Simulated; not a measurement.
C2H8OSi2 at 11 levels of theory: results, times and hardware

C2H8OSi2 (SMILES COC1[SiH2][SiH2]1) has 13 atoms, and is taken here as neutral and with spin multiplicity 1. A run at the CCSD(T)/def2-TZVPP level (289 basis functions) finished in 3.6 min, on 4 threads of an Intel Xeon 6975P-C (Granite Rapids). Every run below took under five minutes.

Neighbour distances include: Si–Si 2.26 Å, Si–C 1.90 to 1.92 Å, C–O 1.39 to 1.40 Å, Si–H 1.48 Å. Single points, computed with an electronic-structure code. Hardware for each run: 4 threads of an Intel Xeon 6975P-C (Granite Rapids).

Method     Basis                       Energy (hartree)  Correlation energy (hartree)  HOMO–LUMO gap (eV)  Dipole (D)  Wall time  Notes
LDA        def2-TZVPP (289 functions)  −731.61662        –                             4.21                –           1.7 s
BLYP-D4    def2-TZVPP (289 functions)  −735.19213        –                             4.30                –           2.4 s
B97M-V     def2-TZVPP (289 functions)  −735.07047        –                             4.74                –           7.5 s
r²SCAN-D4  def2-TZVPP (289 functions)  −735.10000        –                             4.81                1.05        4.5 s      also forces
HSE06-D4   def2-TZVPP (289 functions)  −734.80170        –                             5.51                –           4.2 s
PBE0-D4    def2-TZVPP (289 functions)  −734.82396        –                             6.27                –           3.6 s
ωB97X-V    def2-TZVPP (289 functions)  −735.09794        –                             10.45               –           8.0 s
B2PLYP     def2-TZVPP (289 functions)  −734.86474        –                             –                   –           6.5 s      13 frozen orbitals
MP2        def2-QZVPP (551 functions)  −734.02578        −0.88436                      –                   –           27 s       13 frozen orbitals
RPA@PBE    def2-TZVPP (289 functions)  −734.46735        −1.41923                      –                   –           6.5 s      13 frozen orbitals
CCSD(T)    def2-TZVPP (289 functions)  −734.03475        −0.91825                      –                   –           3.6 min    13 frozen orbitals

With matching settings and hardware, B2PLYP/def2-TZVPP took about 3.8 times as long as LDA/def2-TZVPP, RPA@PBE/def2-TZVPP about 3.8 times and CCSD(T)/def2-TZVPP about 120 times. No ratio to LDA/def2-TZVPP is drawn for r²SCAN-D4/def2-TZVPP or MP2/def2-QZVPP, since the runs differ in settings.

Each time is the wall time of a single run on a host shared with other jobs, which makes it rough. The times of the program are those of a development build of December 2026. Unless noted, its times include a search for a lower state from other starts. Results belong to these settings; their convergence is not shown here.
